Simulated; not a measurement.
# NaI2 at 6 levels of theory: results, times and hardware

NaI2 has 3 atoms, and is taken here as neutral and with spin multiplicity 2. A run at the CCSD(T)/def2-TZVPP level (132 basis functions) finished in 46 s, on 4 threads of an Arm Neoverse V1, building on an earlier run. Every run below took under a minute.

Neighbour distances: Na–I 2.91 Å. Single points, computed with an electronic-structure code. Settings: unrestricted; no search from other starts; core potential; started from an earlier run. Each run used 4 threads of an Arm Neoverse V1.

| Method | Basis | Energy (hartree) | Correlation energy (hartree) | Dipole (D) | Wall time | Notes |
| --- | --- | --- | --- | --- | --- | --- |
| PBE-D4 | def2-TZVP (132 functions) | −757.64992 | – | 0.03 | 8.0 s | also forces |
| B97M-V | def2-TZVP (132 functions) | −757.71731 | – | – | 41 s |  |
| r²SCAN-D4 | def2-TZVP (132 functions) | −757.99175 | – | – | 17 s |  |
| PBE0-D4 | def2-TZVP (132 functions) | −757.70694 | – | – | 12 s |  |
| PBE-QIDH | def2-TZVP (132 functions) | −757.34244 | – | – | 18 s | 9 frozen orbitals |
| CCSD(T) | def2-TZVPP (132 functions) | −756.36764 | −1.10935 | – | 46 s | 9 frozen orbitals |

No ratio to PBE-D4/def2-TZVP is drawn for the higher levels, since the runs differ in settings.

The CCSD(T)/def2-TZVPP run was launched with `dft run in.yaml --threads 4 --pin off --events-out ev --progress --plain --max-ram 3916MiB`.

Each time is the wall time of a single run on a shared host, where other jobs can slow it. The times of the program are those of a development build of December 2026. Results belong to these settings; their convergence is not shown here.
